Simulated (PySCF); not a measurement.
C5H4F2 at 5 levels of theory: results, times and hardware

C5H4F2 (SMILES C#CC(=C)C(F)F) has 11 atoms, and is taken here as neutral and with spin multiplicity 1. An NMR calculation at the PBE0/pcSseg-1 level (139 basis functions) took 9.6 s in PySCF, on 1 thread of an Intel Xeon 6975P-C (Granite Rapids).

Neighbour distances: C–F 1.35 Å, C–C 1.21 to 1.51 Å, C–H 1.07 to 1.10 Å. NMR calculations, computed with PySCF 2.14.0 (with in-house routines). Settings: pcSseg-1 (139 functions); density fitting. Hardware for each run: 1 thread of an Intel Xeon 6975P-C (Granite Rapids).

Method   Mean C shielding (ppm)  Mean H shielding (ppm)  HOMO–LUMO gap (eV)  Wall time
KT3      79.5                    25.98                   4.21                14 s
PBE      68.2                    25.77                   4.18                15 s
B97-2    74.7                    25.95                   5.88                9.0 s
PBE0     72.6                    25.80                   6.18                9.6 s
ωB97X-D  72.7                    25.93                   9.75                11 s

On like hardware and at like settings, PBE0 took about 0.66 times as long as PBE. A ratio under one can come from fewer iterations or a quieter host.

Times are wall-clock times, each measured once on a shared host, where other jobs can slow it. Results belong to these settings; their convergence is not shown here.
